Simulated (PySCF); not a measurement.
# What HF and ωB97X cost for CHGdN

CHGdN has 4 atoms, and is taken here with a charge of +3 and with spin multiplicity 1. A run at the ωB97X level (66 basis functions) finished in 2.2 s in PySCF, on 2 threads of an Arm Neoverse V1, building on an earlier run.

Neighbour distances: Gd–N 2.24 Å, C–N 1.17 Å, C–H 1.12 Å. Single points with forces, run with PySCF 2.14.0. Settings: Gd lcecp-1-SVP with ECP53, N def2-SVP, C def2-SVP, H def2-SVP (66 functions); density fitting; 7 f electrons in the core, outside the multiplicity; started from an earlier run. Each one ran with 2 threads of an Arm Neoverse V1.
- HF: 0.90 s; energy −127.08485 hartree, HOMO–LUMO gap 13.84 eV
- ωB97X: 2.2 s; energy −127.93604 hartree, HOMO–LUMO gap 12.03 eV

No ratio is drawn from the two times, because of a start from an earlier run.

The ωB97X run was launched with `OMP_NUM_THREADS=2 python run.py`.

Times are wall-clock times, each measured once on a host shared with other jobs, which makes it rough. Results belong to these settings; their convergence is not shown here.
